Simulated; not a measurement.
# The cost of calculations on CH4B2O

CH4B2O has 8 atoms, and is taken here as neutral and with spin multiplicity 1. A run at the CCSD(T)/def2-TZVPP level (180 basis functions) finished in 26 s, on 2 threads of an Intel Xeon Platinum 8259CL (Cascade Lake). Every run below took under a minute.

Neighbour distances include: C–O 1.33 Å, B–C 1.44 Å, B–B 1.71 Å, O–H 0.96 Å. The geometry need not be a minimum. Single points, computed with an electronic-structure code. Settings: def2-TZVPP (180 functions). Each one ran with 2 threads of an Intel Xeon Platinum 8259CL (Cascade Lake).

| Method | Energy (hartree) | Correlation energy (hartree) | HOMO–LUMO gap (eV) | Wall time | Notes |
| --- | --- | --- | --- | --- | --- |
| PBE-D4 | −165.24010 | – | – | 1.6 s |  |
| r²SCAN-D4 | −165.35606 | – | – | 2.5 s |  |
| B3LYP-D4 | −165.46941 | – | – | 2.1 s |  |
| PBE0-D4 | −165.25475 | – | 7.24 | 2.1 s |  |
| ωB97M-V | −165.38167 | – | – | 6.0 s |  |
| CCSD(T) | −165.08900 | −0.65707 | – | 26 s | 4 frozen orbitals |

With matching settings and hardware, r²SCAN-D4 took about 1.6 times as long as PBE-D4, ωB97M-V about 3.9 times and CCSD(T) about 16 times.

The CCSD(T) run was launched with `dft run in.yaml --threads 2 --pin off --events-out ev --progress --plain --max-ram 4352MiB`.

Each time is the wall time of a single run on a host shared with other jobs, which makes it rough. The program was a development build of December 2026, and later builds may differ in speed. Unless noted, its times include a search for a lower state from other starts. Results belong to these settings; their convergence is not shown here.
